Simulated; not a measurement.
# The cost of calculations on Si2N2HF

Si2N2HF (SMILES N=[Si](F)N=[Si]) has 6 atoms, and is taken here as neutral and with spin multiplicity 1. A run at the MP2/def2-TZVPP level (191 basis functions) needed 3.3 s, on 2 threads of an Arm Neoverse V2. Every run below took under ten seconds.

Neighbour distances: Si–F 1.61 Å, Si–N 1.58 to 1.67 Å, N–H 1.01 Å. Single points, run with an electronic-structure code. Each run used 2 threads of an Arm Neoverse V2.

| Method | Basis | Energy (hartree) | Correlation energy (hartree) | HOMO–LUMO gap (eV) | Dipole (D) | Wall time | Notes |
| --- | --- | --- | --- | --- | --- | --- | --- |
| PBE0 | def2-TZVPD (209 functions) | −788.64055 | – | 4.65 | 3.82 | 6.6 s | also forces |
| MP2 | def2-TZVPP (191 functions) | −787.81193 | −0.85212 | – | – | 3.3 s | 13 frozen orbitals |
| CCSD(T) | def2-SVP (83 functions) | −787.19188 | −0.71664 | – | – | 3.3 s | 13 frozen orbitals |

No ratio to PBE0/def2-TZVPD is drawn for MP2/def2-TZVPP or CCSD(T)/def2-SVP, since the runs differ in settings.

Another geometry was used too. Neighbour distances: Si–F 1.62 Å, Si–N 1.61 to 1.68 Å, N–H 1.01 Å. Single point, run with an electronic-structure code. Settings: def2-SVP (83 functions); no search from other starts. r²SCAN-D4 took 1.4 s on 2 threads of an Arm Neoverse V2. Result: energy −788.47867 hartree, HOMO–LUMO gap 3.03 eV.

The MP2/def2-TZVPP run was launched with `dft run input.yaml --threads 2 --pin off --max-ram 4350MiB --events-out events.jsonl --progress --plain --runs-dir runs`.

Each time is the wall time of a single run on a host shared with other jobs, which makes it rough. The times of the program are those of a development build of December 2026. Unless noted, its times include a search for a lower state from other starts. Results belong to these settings; their convergence is not shown here.
